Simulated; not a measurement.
What PBE and MP2 cost for CHFGaN

CHFGaN has 5 atoms, and is taken here with a charge of +1 and with spin multiplicity 2. A run at the MP2/def2-TZVP level (147 basis functions) took 59 s, on 1 thread of an Arm Neoverse V1. Every run below took under a minute.

Neighbour distances: Ga–F 1.69 Å, Ga–C 1.85 Å, C–N 1.16 Å. No bond of normal length joins CFGaN and H, which come within 1.96 Å. Single points, computed with an electronic-structure code. Settings: def2-TZVP (147 functions); unrestricted. Hardware for each run: 1 thread of an Arm Neoverse V1.

Method  Energy (hartree)  Correlation energy (hartree)  Wall time  Notes
PBE     −2117.33178       –                             6.9 s
r²SCAN  −2117.71899       –                             15 s
HF      −2115.29324       –                             27 s
B3LYP   −2117.86770       –                             9.3 s
MP2     −2116.06318       −0.76992                      59 s       12 frozen orbitals

No ratio to PBE is drawn for r²SCAN, B3LYP or MP2, because of searches for a lower state.

The MP2 run was launched with:
    dft run job.yaml --threads 1 --pin off --max-ram 3480MiB --events-out events.jsonl --progress --plain --runs-dir runs

Each time is the wall time of a single run on a shared host, where other jobs can slow it. The times of the program are those of a development build of December 2026. Unless noted, its times include a search for a lower state from other starts. Results belong to these settings; their convergence is not shown here.
